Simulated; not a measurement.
# The cost of calculations on SiAs

SiAs has 2 atoms, and is taken here with a charge of +1 and with spin multiplicity 5, which need not be its ground state. A run at the full CI/cc-pVDZ level (45 basis functions) finished in 20 s, on one NVIDIA H100 GPU and 2 threads of an AMD EPYC 7R13 (Zen 3).

Neighbour distances: Si–As 2.32 Å. Single points, computed with an electronic-structure code.

| Method | Basis | Energy (hartree) | Correlation energy (hartree) | Wall time | Hardware | Notes |
| --- | --- | --- | --- | --- | --- | --- |
| PBE | cc-pVTZ (77 functions) | −2524.49053 | – | 1.2 s | 1 thread, Intel Xeon 6975P-C (Granite Rapids) | unrestricted |
| revPBE | cc-pVTZ (77 functions) | −2524.74226 | – | 1.2 s | 1 thread, Intel Xeon 6975P-C (Granite Rapids) | unrestricted |
| B97M-V | cc-pVTZ (77 functions) | −2524.47947 | – | 4.6 s | 1 thread, Intel Xeon 6975P-C (Granite Rapids) | unrestricted |
| r²SCAN | cc-pVTZ (77 functions) | −2524.93262 | – | 3.2 s | 1 thread, Intel Xeon 6975P-C (Granite Rapids) | unrestricted |
| HF | cc-pVTZ (77 functions) | −2522.82442 | – | 1.9 s | 1 thread, Intel Xeon 6975P-C (Granite Rapids) | unrestricted |
| B3LYP | cc-pVTZ (77 functions) | −2525.02860 | – | 2.4 s | 1 thread, Intel Xeon 6975P-C (Granite Rapids) | unrestricted |
| PBE0 | cc-pVTZ (77 functions) | −2524.58039 | – | 2.0 s | 1 thread, Intel Xeon 6975P-C (Granite Rapids) | unrestricted |
| ωB97M-V | cc-pVTZ (77 functions) | −2524.83184 | – | 6.5 s | 1 thread, Intel Xeon 6975P-C (Granite Rapids) | unrestricted |
| B2PLYP | cc-pVTZ (77 functions) | −2524.44250 | – | 3.2 s | 1 thread, Intel Xeon 6975P-C (Granite Rapids) | 19 frozen orbitals; unrestricted |
| MP2 | 6-31G* (54 functions) | −2522.56685 | −0.10287 | 0.78 s | 1 thread, Intel Xeon 6975P-C (Granite Rapids) | 19 frozen orbitals; unrestricted |
| RPA@PBE | cc-pVTZ (77 functions) | −2523.08896 | −0.29150 | 1.6 s | 1 thread, Intel Xeon 6975P-C (Granite Rapids) | 19 frozen orbitals; unrestricted |
| SC-NEVPT2(4,8) | cc-pVDZ (45 functions) | −2522.85164 | – | 2.4 s | 1 thread, Intel Xeon 6975P-C (Granite Rapids) | frozen core; restricted open-shell |
| CCSD(T) | cc-pVTZ (77 functions) | −2522.99310 | −0.16868 | 3.8 s | 1 thread, Intel Xeon 6975P-C (Granite Rapids) | 19 frozen orbitals; unrestricted |
| CCSDT | STO-3G (27 functions) | −2494.66578 | −0.03653 | 1.8 s | 1 thread, Intel Xeon 6975P-C (Granite Rapids) | 19 frozen orbitals; unrestricted; density fitting; also forces |
| CCSDT(Q) | cc-pVTZ (77 functions) | −2522.99505 | −0.17063 | 26 s | 1 thread, Intel Xeon 6975P-C (Granite Rapids) | 19 frozen orbitals; unrestricted |
| CCSDTQ | cc-pVDZ (45 functions) | −2522.88402 | −0.14081 | 10 s | 1 × NVIDIA H100 + 2 threads, AMD EPYC 7R13 (Zen 3) | 19 frozen orbitals; unrestricted |
| full CI | cc-pVDZ (45 functions) | −2522.88357 | – | 20 s | 1 × NVIDIA H100 + 2 threads, AMD EPYC 7R13 (Zen 3) | 19 frozen orbitals; restricted open-shell |

No ratio to PBE/cc-pVTZ is drawn for the higher levels, because of different hardware or settings or searches for a lower state. CCSDT(Q)/cc-pVTZ lies 1.95 millihartree below CCSD(T)/cc-pVTZ.

The full CI/cc-pVDZ run was launched with `dft run in.yaml --threads 2 --pin off --events-out ev --progress --plain --max-ram 24576MiB --backend cuda --devices 0, --max-vram 18GiB`.

Times are wall-clock times, each measured once on a host shared with other jobs, which makes it rough. Other jobs may have used the GPU too. The times of the program are those of a development build of December 2026. Unless noted, its times include a search for a lower state from other starts. The results hold for the settings shown, and need not be converged.
